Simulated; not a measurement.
# ZnSiH3OCl: results and run times by method

ZnSiH3OCl has 7 atoms, and is taken here with a charge of +1 and with spin multiplicity 2. A run at the PBE0/def2-TZVPD level (207 basis functions) took 37 s, on 2 threads of an Intel Xeon 6975P-C (Granite Rapids).

Neighbour distances: Zn–Cl 2.09 Å, Zn–O 1.76 Å, Si–O 1.64 Å, Si–H 1.49 to 1.50 Å. Single point, computed with an electronic-structure code. Settings: def2-TZVPD (207 functions); unrestricted. PBE0 took 37 s on 2 threads of an Intel Xeon 6975P-C (Granite Rapids). Result: energy −2605.29356 hartree.

Another geometry was used too. Neighbour distances: Zn–Cl 2.08 Å, Zn–O 1.75 Å, Si–O 1.63 Å, Si–H 1.49 Å. Single point with forces, run with an electronic-structure code. Settings: x2c-TZVPPall (221 functions); unrestricted; scalar-relativistic. B97M-V took 71 s on 4 threads of an Arm Neoverse V1. Result: energy −2623.83477 hartree.

The PBE0/def2-TZVPD run was launched with `dft run input.yaml --threads 2 --pin off --max-ram 5220MiB --events-out events.jsonl --progress --plain --runs-dir runs`.

Each time is the wall time of a single run on a host shared with other jobs, which makes it rough. The program was a development build of December 2026, and later builds may differ in speed. Unless noted, its times include a search for a lower state from other starts. The results hold for the settings shown, and need not be converged.
